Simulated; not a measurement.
# Timings for Hg4Se3S: PBE and r²SCAN

The system is a crystal of composition Hg4Se3S. A run at the r²SCAN level (8 atoms, 6×6×6 k mesh) took 45 s, on 2 threads of an Arm Neoverse V2. Every run below took under a minute.

Cell: 8 atoms, space group I-42m, edges of 7.494 Å, angles of 131.8°, 131.8° and 70.5°, 28.64 Å³ per atom. Single points with forces and stress, run with an electronic-structure code. Settings: a 6×6×6 k mesh; no spin polarisation. Hardware for each run: 2 threads of an Arm Neoverse V2.
- PBE (plane waves to 420 eV with PAW; also bands on a path): 32 s; no gap, pressure 1.7 GPa, largest force 0.009 eV/Å
- r²SCAN (plane waves to 500 eV with PAW): 45 s; no gap, pressure 0.0 GPa, largest force 0.003 eV/Å

No cost ratio is given, since the runs differ in settings.

The r²SCAN run was launched with `dft run input.yaml --threads 2 --pin off --max-ram 3686MiB --backend cpu --events-out ev --progress --plain --runs-dir out`.

Each time is the wall time of a single run on a host shared with other jobs, which makes it rough. The program was a development build of December 2026, and later builds may differ in speed. Results belong to these settings; their convergence is not shown here.
